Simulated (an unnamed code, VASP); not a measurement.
# Timings for BiAs: PBE, G₀W₀@PBE and more

The system is a slab of composition BiAs. A run at the G₀W₀@PBE level (2 atoms, 6×6×1 k mesh) needed 4.1 h in VASP, with 1 MPI rank on an AMD EPYC (Zen 5).

Cell: 2 atoms, edges of 3.969, 3.969 and 26.719 Å, angles of 90°, 90° and 120°. Single points, computed with VASP 6.6.1. Settings: a 6×6×1 k mesh; no spin polarisation.

| Method | Basis | Gap (eV) | Largest force (eV/Å) | Wall time | Hardware | Notes |
| --- | --- | --- | --- | --- | --- | --- |
| PBE | PAW (As, Bi_d), 400 eV | 1.11 | 0.329 | 48 s | 1 MPI rank, AMD EPYC (Zen 5) | also forces and stress |
| r²SCAN | PAW (As, Bi_d), 440 eV | 1.46 | 0.032 | 4.2 min | 1 MPI rank, Intel Xeon | also forces, stress and fields on a grid |
| HSE06 | PAW (As, Bi_d), 400 eV | 1.68 | 0.086 | 39 min | 1 MPI rank, Intel Xeon | also forces and stress |
| PBE0 | PAW (As, Bi_d), 400 eV | 2.31 | 0.098 | 28 min | 1 MPI rank, Intel Xeon | also forces, stress and fields on a grid |
| G₀W₀@PBE | PAW (As_GW, Bi_d_GW), 500 eV | 1.99 | – | 4.1 h | 1 MPI rank, AMD EPYC (Zen 5) | 59 bands; screening to 60 eV; PRECFOCK = Fast |

No ratio to PBE is drawn for the higher levels, since the runs differ in hardware or settings. From PBE to HSE06 the gap goes from 1.11 to 1.68 eV. The 1.99 eV of G₀W₀@PBE is a quasiparticle gap; its starting point has 1.11 eV. The times of r²SCAN, HSE06 and PBE0 include a first step with PBE, which took 69 s, 42 s and 62 s. Of the 4.1 h for G₀W₀@PBE, the GW step itself took 3.9 min.

The cell is the same as above. Single points with forces and stress, computed with the unnamed code. Settings: no spin polarisation.

| Method | Basis | k mesh | Gap (eV) | Largest force (eV/Å) | Hardware | Notes |
| --- | --- | --- | --- | --- | --- | --- |
| PBE | PAW, 420 eV | 6×6×1 | 1.12 | 0.291 | 4 threads, Arm Neoverse V1 |  |
| r²SCAN | PAW, 500 eV | 12×12×1 | 1.47 | 0.017 | 4 threads, Arm Neoverse V1 | also bands on a path |
| HSE06 | PAW, 420 eV | 6×6×1 | 1.70 | 0.094 | 4 threads, Arm Neoverse V1 | also fields on a grid |
| HSE06 | PAW, 420 eV | 6×6×1 | 1.70 | 0.094 | 1 × NVIDIA H100 + 2 threads, AMD EPYC 7R13 (Zen 3) | also bands on a path |

No ratio to PBE is drawn for r²SCAN, HSE06 (CPU) or HSE06 (GPU), since the runs differ in hardware or settings. From PBE to HSE06 (CPU) the gap goes from 1.12 to 1.70 eV.

Each step of the G₀W₀@PBE run was launched with `mpirun -np 1 vasp_std > vasp.out`.

Each time is the wall time of a single run on a shared host, where other jobs can slow it. Gaps lie between the cell's highest filled and lowest empty level on the k mesh. The results hold for the settings shown, and need not be converged.
